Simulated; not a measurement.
Timings for C4H12Si: PBE, CCSD(T) and more

C4H12Si has 17 atoms, and is taken here as neutral and with spin multiplicity 1. A run at the CCSD(T)/def2-SVP level (134 basis functions) finished in 13 s, on 4 threads of an Arm Neoverse V2, building on an earlier run. Every run below took under a minute.

Neighbour distances: Si–C 1.88 to 1.89 Å, C–C 1.53 Å, Si–H 1.50 Å, C–H 1.10 to 1.11 Å. Single points, computed with an electronic-structure code. Settings: no search from other starts; started from an earlier run. Hardware for each run: 4 threads of an Arm Neoverse V2.

Method        Basis                      Energy (hartree)  Correlation energy (hartree)  HOMO–LUMO gap (eV)  Dipole (D)  Wall time  Notes
PBE-D4        def2-TZVP (233 functions)  −448.85775        –                             7.01                0.63        2.5 s      also forces
r²SCAN-D4     def2-TZVP (233 functions)  −449.10841        –                             7.98                –           4.2 s
HF            def2-TZVP (233 functions)  −447.48497        –                             14.65               –           1.2 s
B3LYP-D4      def2-TZVP (233 functions)  −449.29058        –                             8.55                –           3.0 s
CAM-B3LYP-D4  def2-TZVP (233 functions)  −449.15375        –                             11.20               –           3.3 s
PBE0-D4       def2-TZVP (233 functions)  −448.92209        –                             9.06                –           4.5 s
MP2           def2-TZVP (233 functions)  −448.29602        −0.81105                      –                   –           2.5 s      9 frozen orbitals
CCSD(T)       def2-SVP (134 functions)   −448.00044        −0.78746                      –                   –           13 s       9 frozen orbitals

No ratio to PBE-D4/def2-TZVP is drawn for the higher levels, since the runs differ in settings.

The CCSD(T)/def2-SVP run was launched with:
    dft run in.yaml --threads 4 --pin off --events-out ev --progress --plain --max-ram 4787MiB

Times are wall-clock times, each measured once on a host shared with other jobs, which makes it rough. The program was a development build of December 2026, and later builds may differ in speed. Results belong to these settings; their convergence is not shown here.
